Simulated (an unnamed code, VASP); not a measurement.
# The cost of calculations on Si18N24F

The system is a supercell of composition Si18N24F with a charge of +1 per cell. A run at the HSE06 level (43 atoms, 1×1×1 shifted k mesh) needed 15 s in the unnamed code, on one NVIDIA GB300 GPU and 8 threads of an Arm Neoverse V2.

Cell: 43 atoms, edges of 7.625, 7.625 and 8.731 Å, angles of 90°, 90° and 120°, 10.22 Å³ per atom. Single point with forces, populations and analysis of states, computed with the unnamed code. Settings: plane waves to 420 eV with PAW; a 1×1×1 shifted k mesh; spin-polarised; symmetry off. HSE06 took 15 s on one NVIDIA GB300 GPU and 8 threads of an Arm Neoverse V2. Result: gap 0.77 eV, largest force 1.263 eV/Å.

At one k point in this cell, the results of HSE06 may be off. The forces show that the atoms are well away from equilibrium.

Cell: 43 atoms, edges of 7.625, 7.625 and 8.731 Å, angles of 90°, 90° and 120°, 10.22 Å³ per atom. Its atoms' positions may differ from those above. Single point with forces, stress and fields on a grid, run with VASP 6.6.1. Settings: plane waves to 520 eV with PAW (F, N, Si); a 1×1×1 shifted k mesh; no spin polarisation; symmetry off; PBEsol with 1 MPI rank on an Intel Xeon Platinum 8259CL (Cascade Lake). Result: largest force 0.357 eV/Å.

The HSE06 run was launched with `dft run in.yaml --threads 8 --pin off --max-ram 118750MiB --runs-dir r --events-out ev --progress --plain --backend cuda --devices 0,`.

Times are wall-clock times, each measured once on a host shared with other jobs, which makes it rough. Other jobs may have used the GPU too. The times of the unnamed code are those of a development build of December 2026. With spin, its times can include a search for a lower state. Gaps lie between the cell's highest filled and lowest empty level on the k mesh. The 1×1×1 mesh is coarse, and a denser one would cost more. Some runs may not have reached the lowest state. Results belong to these settings; their convergence is not shown here.
